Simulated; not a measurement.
# Timings for C3H2ClF5: LDA, CCSD(T) and more

C3H2ClF5 (SMILES FC(F)(F)CC(F)(F)Cl) has 11 atoms, and is taken here as neutral and with spin multiplicity 1. A run at the CCSD(T)/def2-TZVPP level (318 basis functions) took 35 s, on one NVIDIA H100 GPU and 2 threads of an AMD EPYC 7R13 (Zen 3). Every run below took under a minute.

Neighbour distances: C–Cl 1.77 Å, C–F 1.33 to 1.34 Å, C–C 1.51 Å, C–H 1.09 Å. Single points, computed with an electronic-structure code. Settings: def2-TZVPP (318 functions). Each one ran with one NVIDIA H100 GPU and 2 threads of an AMD EPYC 7R13 (Zen 3).

| Method | Energy (hartree) | Correlation energy (hartree) | HOMO–LUMO gap (eV) | Dipole (D) | Wall time | Notes |
| --- | --- | --- | --- | --- | --- | --- |
| LDA | −1069.56898 | – | 7.12 | – | 13 s |  |
| revPBE-D4 | −1074.97682 | – | 7.23 | – | 9.0 s |  |
| B97M-V | −1074.94529 | – | 8.07 | – | 13 s |  |
| r²SCAN-D4 | −1074.94958 | – | 7.84 | 1.68 | 9.0 s | also forces |
| HSE06-D4 | −1074.45806 | – | 9.07 | – | 16 s |  |
| PBE0-D4 | −1074.49192 | – | 9.87 | – | 10 s |  |
| r²SCAN0-D4 | −1074.86469 | – | 10.27 | – | 15 s |  |
| PBE-QIDH | −1074.32346 | – | – | – | 26 s | 13 frozen orbitals |
| CCSD(T) | −1073.75983 | −2.00500 | – | – | 35 s | 13 frozen orbitals |

No ratio to LDA is drawn for the higher levels, because of different settings or a GPU on a shared host. A busy host probably lengthened the run of PBE-QIDH.

The CCSD(T) run was launched with `dft run in.yaml --threads 2 --pin off --events-out ev --progress --plain --max-ram 32768MiB --backend cuda --devices 0, --max-vram 18GiB`.

Times are wall-clock times, each measured once on a shared host, where other jobs can slow it. Other jobs may have used the GPU too. The times of the program are those of a development build of December 2026. Unless noted, its times include a search for a lower state from other starts. Results belong to these settings; their convergence is not shown here.
